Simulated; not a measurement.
# NaLi2 at 4 levels of theory: results, times and hardware

NaLi2 has 3 atoms, and is taken here with a charge of +1 and with spin multiplicity 1. A run at the CCSD(T)/def2-TZVPP level (70 basis functions) took 0.45 s, on 4 threads of an Arm Neoverse V2, building on an earlier run. Every run below took under ten seconds.

Neighbour distances: Na–Li 3.07 to 3.63 Å, Li–Li 2.77 Å. Single points, computed with an electronic-structure code. Each one ran with 4 threads of an Arm Neoverse V2.

| Method | Basis | Energy (hartree) | Correlation energy (hartree) | HOMO–LUMO gap (eV) | Wall time | Notes |
| --- | --- | --- | --- | --- | --- | --- |
| PBE | def2-TZVP (60 functions) | −176.97533 | – | 1.77 | 0.30 s | no search from other starts; started from an earlier run |
| r²SCAN | def2-TZVP (60 functions) | −177.09434 | – | 2.09 | 0.70 s | no search from other starts; started from an earlier run |
| PBE0 | def2-TZVP (60 functions) | −176.99969 | – | 2.94 | 0.30 s |  |
| CCSD(T) | def2-TZVPP (70 functions) | −176.85715 | −0.26963 | – | 0.45 s | 1 frozen orbital; no search from other starts; started from an earlier run |

No ratio to PBE/def2-TZVP is drawn for r²SCAN/def2-TZVP, PBE0/def2-TZVP or CCSD(T)/def2-TZVPP, because of different settings or a start from an earlier run.

The CCSD(T)/def2-TZVPP run was launched with `dft run in.yaml --threads 4 --pin off --events-out ev --progress --plain --max-ram 3916MiB`.

Each time is the wall time of a single run on a shared host, where other jobs can slow it. The times of the program are those of a development build of December 2026. Unless noted, its times include a search for a lower state from other starts. The results hold for the settings shown, and need not be converged.
